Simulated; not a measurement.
# Ga2NH4Cl: results and run times by method

Ga2NH4Cl has 8 atoms, and is taken here as neutral and with spin multiplicity 1. A run at the r²SCAN-D4/def2-SVP level (116 basis functions) took 1.3 s, on 2 threads of an Intel Xeon 6975P-C (Granite Rapids).

Neighbour distances: Ga–Cl 2.40 to 2.44 Å, N–H 1.01 to 1.03 Å. No bond of normal length joins Ga2Cl, NH3 and H, which come within 1.87 Å. Single points, computed with an electronic-structure code. Hardware for each run: 2 threads of an Intel Xeon 6975P-C (Granite Rapids).
- r²SCAN-D4 (def2-SVP, 116 functions; no search from other starts): 1.3 s; energy −4366.34978 hartree, HOMO–LUMO gap 3.05 eV
- HF (STO-3G, 54 functions): 1.7 s; energy −4312.25101 hartree

No cost ratio is given, since the runs differ in settings.

The r²SCAN-D4/def2-SVP run was launched with `dft run input.yaml --threads 2 --pin off --max-ram 4350MiB --events-out events.jsonl --progress --plain --runs-dir runs`.

Each time is the wall time of a single run on a shared host, where other jobs can slow it. The times of the program are those of a development build of December 2026. Unless noted, its times include a search for a lower state from other starts. Results belong to these settings; their convergence is not shown here.
